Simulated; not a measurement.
CuBSiF2 at 2 levels of theory: results, times and hardware

CuBSiF2 (SMILES FB=[Si](F)[Cu]) has 5 atoms, and is taken here as neutral and with spin multiplicity 1. A run at the r²SCAN-D4/def2-SVP level (91 basis functions) needed 2.1 s, on 1 thread of an Intel Xeon 6975P-C (Granite Rapids). Every run below took under ten seconds.

Neighbour distances: Cu–Si 2.24 Å, Si–F 1.68 Å, B–Si 1.86 Å, B–F 1.32 Å. Single points, run with an electronic-structure code. Each one ran with 1 thread of an Intel Xeon 6975P-C (Granite Rapids).

Method     Basis                    Energy (hartree)  HOMO–LUMO gap (eV)  Wall time  Notes
r²SCAN-D4  def2-SVP (91 functions)  −2153.90129       1.15                2.1 s      no search from other starts
HF         STO-3G (42 functions)    −2126.28710       –                   1.7 s

No cost ratio is given, since the runs differ in settings.

The r²SCAN-D4/def2-SVP run was launched with:
    dft run input.yaml --threads 1 --pin off --max-ram 2610MiB --events-out events.jsonl --progress --plain --runs-dir runs

Times are wall-clock times, each measured once on a host shared with other jobs, which makes it rough. The times of the program are those of a development build of December 2026. Unless noted, its times include a search for a lower state from other starts. Results belong to these settings; their convergence is not shown here.
